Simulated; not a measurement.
# CH5LiSi2: results and run times by method

CH5LiSi2 has 9 atoms, and is taken here as neutral and with spin multiplicity 1. A run at the CCSD(T)/def2-TZVPP level (204 basis functions) took 64 s, on 2 threads of an Arm Neoverse V1.

Neighbour distances include: Si–Si 2.36 Å, Si–C 1.78 Å, Li–Si 2.34 Å, Li–C 2.10 Å. Single points, computed with an electronic-structure code. Settings: def2-TZVPP (204 functions). Hardware for each run: 2 threads of an Arm Neoverse V1.

| Method | Energy (hartree) | Correlation energy (hartree) | HOMO–LUMO gap (eV) | Wall time | Notes |
| --- | --- | --- | --- | --- | --- |
| PBE-D4 | −627.22869 | – | – | 3.1 s |  |
| r²SCAN-D4 | −627.51891 | – | – | 7.0 s |  |
| B3LYP-D4 | −627.66872 | – | – | 3.8 s |  |
| PBE0-D4 | −627.29256 | – | 4.20 | 4.2 s |  |
| ωB97M-V | −627.52031 | – | – | 14 s |  |
| CCSD(T) | −626.60020 | −0.53326 | – | 64 s | 11 frozen orbitals |

With matching settings and hardware, r²SCAN-D4 took about 2.3 times as long as PBE-D4, ωB97M-V about 4.5 times and CCSD(T) about 20 times.

The CCSD(T) run was launched with `dft run in.yaml --threads 2 --pin off --events-out ev --progress --plain --max-ram 4352MiB`.

Each time is the wall time of a single run on a host shared with other jobs, which makes it rough. The times of the program are those of a development build of December 2026. Unless noted, its times include a search for a lower state from other starts. The results hold for the settings shown, and need not be converged.
